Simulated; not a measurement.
# How long does CCSD(T) take for CH4AlNSi?

CH4AlNSi has 8 atoms, and is taken here as neutral and with spin multiplicity 1. A run at the CCSD(T)/def2-TZVPP level (202 basis functions) took 42 s, on 2 threads of an Arm Neoverse V2. Every run below took under a minute.

Neighbour distances include: Al–Si 2.46 Å, Al–N 2.20 Å, Al–C 1.99 Å, C–N 1.22 Å. Single points, computed with an electronic-structure code. Settings: def2-TZVPP (202 functions). Hardware for each run: 2 threads of an Arm Neoverse V2.

| Method | Energy (hartree) | Correlation energy (hartree) | HOMO–LUMO gap (eV) | Wall time | Notes |
| --- | --- | --- | --- | --- | --- |
| PBE-D4 | −626.77438 | – | – | 2.0 s |  |
| r²SCAN-D4 | −627.05888 | – | – | 3.9 s |  |
| B3LYP-D4 | −627.22227 | – | – | 2.5 s |  |
| PBE0-D4 | −626.81816 | – | 4.22 | 2.8 s |  |
| ωB97M-V | −627.08407 | – | – | 9.0 s |  |
| CCSD(T) | −626.08607 | −0.63195 | – | 42 s | 12 frozen orbitals |

With matching settings and hardware, r²SCAN-D4 took about 2.0 times as long as PBE-D4, ωB97M-V about 4.5 times and CCSD(T) about 21 times.

The CCSD(T) run was launched with `dft run in.yaml --threads 2 --pin off --events-out ev --progress --plain --max-ram 4352MiB`.

Times are wall-clock times, each measured once on a shared host, where other jobs can slow it. The times of the program are those of a development build of December 2026. Unless noted, its times include a search for a lower state from other starts. The results hold for the settings shown, and need not be converged.
